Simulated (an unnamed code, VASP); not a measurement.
# Timings for MgSe2: r²SCAN

The system is a crystal of composition MgSe2. A relaxation of cell and atoms at the r²SCAN+rVV10 level (3 atoms, 10×10×10 k mesh) took 1.9 min in the unnamed code, on 2 threads of an Intel Xeon at 2.5 GHz (Skylake/Cascade Lake).

Starting cell: 3 atoms, space group I4/mmm, edges of 5.421 Å, angles of 140.9°, 140.9° and 56.5°, 20.95 Å³ per atom. Relaxation of cell and atoms, run with the unnamed code. Settings: plane waves to 500 eV with PAW; a 10×10×10 k mesh; no spin polarisation. r²SCAN+rVV10 took 1.9 min on 2 threads of an Intel Xeon at 2.5 GHz (Skylake/Cascade Lake). Result: relaxed volume 22.68 Å³/atom, no gap.

The cell is the same as at the start above. Single point with forces and stress, run with VASP 6.6.1. Settings: plane waves to 600 eV with PAW (Mg, Se); an 8×8×8 k mesh; no spin polarisation; PBEsol with 1 MPI rank on an Intel Xeon. Result: no gap, pressure 0.1 GPa, largest force 0.014 eV/Å.

The r²SCAN+rVV10 run was launched with `dft run input.yaml --threads 2 --pin off --max-ram 2211MiB --backend cpu --events-out ev --progress --plain --runs-dir out`.

Each time is the wall time of a single run on a shared host, where other jobs can slow it. The times of the unnamed code are those of a development build of December 2026. The results hold for the settings shown, and need not be converged.
